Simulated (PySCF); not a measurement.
# The cost of calculations on C8H9OP

C8H9OP (SMILES Cc1cc(C)pc(C=O)c1) has 19 atoms, and is taken here as neutral and with spin multiplicity 1. An NMR calculation at the PBE0/pcSseg-1 level (222 basis functions) needed 41 s in PySCF, on 1 thread of an Arm Neoverse V2. Every run below took under a minute.

Neighbour distances: C–P 1.74 to 1.75 Å, C–O 1.20 Å, C–C 1.39 to 1.51 Å, C–H 1.10 to 1.12 Å. NMR calculations, run with PySCF 2.14.0 (with in-house routines). Settings: pcSseg-1 (222 functions); density fitting. Each one ran with 1 thread of an Arm Neoverse V2.
- PBE: 57 s; mean C shielding 51.9 ppm, mean H shielding 26.59 ppm, HOMO–LUMO gap 2.71 eV
- PBE0 (continuum solvent, benzene): 41 s; mean C shielding 53.7 ppm, mean H shielding 26.53 ppm, HOMO–LUMO gap 4.73 eV

No cost ratio is given, since the runs differ in settings.

Each time is the wall time of a single run on a host shared with other jobs, which makes it rough. Results belong to these settings; their convergence is not shown here.
